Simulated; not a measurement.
What MP2 and CCSD(T) cost for CH6ClInSn

CH6ClInSn has 10 atoms, and is taken here as neutral and with spin multiplicity 1. A run at the CCSD(T)/def2-SVP level (114 basis functions) needed 17 s, on 2 threads of an Intel Xeon Platinum 8488C (Sapphire Rapids). Every run below took under a minute.

Neighbour distances include: In–Sn 3.36 Å, Sn–Cl 2.66 Å, In–Cl 2.60 Å, Sn–C 2.23 Å. Single points, computed with an electronic-structure code. Settings: core potential. Hardware for each run: 2 threads of an Intel Xeon Platinum 8488C (Sapphire Rapids).

Method   Basis                       Energy (hartree)  Correlation energy (hartree)  Wall time  Notes
MP2      def2-TZVPP (257 functions)  −904.48411        −0.99765                      10 s       14 frozen orbitals
CCSD(T)  def2-SVP (114 functions)    −903.82905        −0.55837                      17 s       14 frozen orbitals

No ratio is drawn from the two times, since the runs differ in settings.

The CCSD(T)/def2-SVP run was launched with:
    dft run input.yaml --threads 2 --pin off --max-ram 4350MiB --events-out events.jsonl --progress --plain --runs-dir runs

Times are wall-clock times, each measured once on a shared host, where other jobs can slow it. The program was a development build of December 2026, and later builds may differ in speed. Unless noted, its times include a search for a lower state from other starts. The results hold for the settings shown, and need not be converged.
